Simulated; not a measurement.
How long does CCSD(T) take for Pb2Cl3?

Pb2Cl3 has 5 atoms, and is taken here as neutral and with spin multiplicity 2. A run at the CCSD(T)/def2-SVP level (106 basis functions) finished in 17 s, on 4 threads of an Intel Xeon 6975P-C (Granite Rapids), building on an earlier run. Every run below took under a minute.

Neighbour distances: Pb–Pb 3.36 Å, Pb–Cl 2.50 to 2.74 Å. Single points, computed with an electronic-structure code. Settings: unrestricted; no search from other starts; core potential; started from an earlier run. Hardware for each run: 4 threads of an Intel Xeon 6975P-C (Granite Rapids).

Method      Basis                      Energy (hartree)  Correlation energy (hartree)  Dipole (D)  Wall time  Notes
BLYP-D4     def2-TZVP (211 functions)  −1766.55895       –                             –           2.7 s
PBE-D4      def2-TZVP (211 functions)  −1766.10225       –                             6.63        2.7 s      also forces
r²SCAN-D4   def2-TZVP (211 functions)  −1766.68361       –                             –           5.0 s
HF          def2-TZVP (211 functions)  −1762.39630       –                             –           3.9 s
PBE0-D4     def2-TZVP (211 functions)  −1766.13836       –                             –           6.0 s
r²SCANh-D4  def2-TZVP (211 functions)  −1766.62892       –                             –           7.0 s
MP2         def2-TZVP (211 functions)  −1763.73500       −1.33871                      –           4.9 s      23 frozen orbitals
CCSD(T)     def2-SVP (106 functions)   −1762.53860       −0.62757                      –           17 s       23 frozen orbitals

No ratio to PBE-D4/def2-TZVP is drawn for the higher levels, since the runs differ in settings.

The CCSD(T)/def2-SVP run was launched with:
    dft run in.yaml --threads 4 --pin off --events-out ev --progress --plain --max-ram 4787MiB

Each time is the wall time of a single run on a shared host, where other jobs can slow it. The program was a development build of December 2026, and later builds may differ in speed. The results hold for the settings shown, and need not be converged.
